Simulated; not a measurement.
Timings for CoF3: PBE, PBE-QIDH and more

CoF3 has 4 atoms, and is taken here with a charge of +1 and with spin multiplicity 6, which need not be its ground state. A run at the PBE-QIDH/def2-TZVP level (138 basis functions) finished in 9.0 s, on 2 threads of an Intel Xeon 6975P-C (Granite Rapids), building on an earlier run.

Neighbour distances: Co–F 1.72 Å. Single points, run with an electronic-structure code. Settings: def2-TZVP (138 functions); unrestricted; no search from other starts; started from an earlier run. Hardware for each run: 2 threads of an Intel Xeon 6975P-C (Granite Rapids).

Method     Energy (hartree)  Wall time  Notes
BLYP-D4    −1682.13696       2.2 s
PBE-D4     −1681.55297       2.1 s
r²SCAN-D4  −1681.92222       4.2 s
BHLYP-D4   −1681.81307       13 s
HSE06-D4   −1681.47665       4.1 s
PBE0-D4    −1681.49266       3.8 s
PBE-QIDH   −1681.22286       9.0 s      8 frozen orbitals

No ratio to PBE-D4 is drawn for the higher levels, because of a start from an earlier run.

The PBE-QIDH run was launched with:
    dft run in.yaml --threads 2 --pin off --events-out ev --progress --plain --max-ram 4352MiB

Times are wall-clock times, each measured once on a host shared with other jobs, which makes it rough. The times of the program are those of a development build of December 2026. The results hold for the settings shown, and need not be converged.
